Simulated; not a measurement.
# CaAg2SbH: results and run times by method

The system is a crystal of composition CaAg2SbH. A run at the r²SCAN level (10 atoms, 8×8×4 k mesh) needed 71 s, on 1 thread of an Intel Xeon Platinum 8375C (Ice Lake). Every run below took under five minutes.

Cell: 10 atoms, space group P4/nmm, edges of 3.839, 3.839 and 13.811 Å, angles of 90°, 20.35 Å³ per atom. Single points with forces and stress, computed with an electronic-structure code. Settings: no spin polarisation. Each one ran with 1 thread of an Intel Xeon Platinum 8375C (Ice Lake).
- PBE (plane waves to 420 eV with PAW; 6×6×2 mesh): 16 s; no gap, pressure 0.0 GPa, largest force 0.073 eV/Å
- r²SCAN (plane waves to 500 eV with PAW; 8×8×4 mesh): 71 s; no gap, pressure −1.2 GPa, largest force 0.084 eV/Å

No ratio is drawn from the two times, since the runs differ in settings.

The r²SCAN run was launched with `dft run input.yaml --threads 1 --pin off --max-ram 2560MiB --backend cpu --events-out ev --progress --plain --runs-dir out`.

Times are wall-clock times, each measured once on a shared host, where other jobs can slow it. The times of the program are those of a development build of December 2026. Results belong to these settings; their convergence is not shown here.
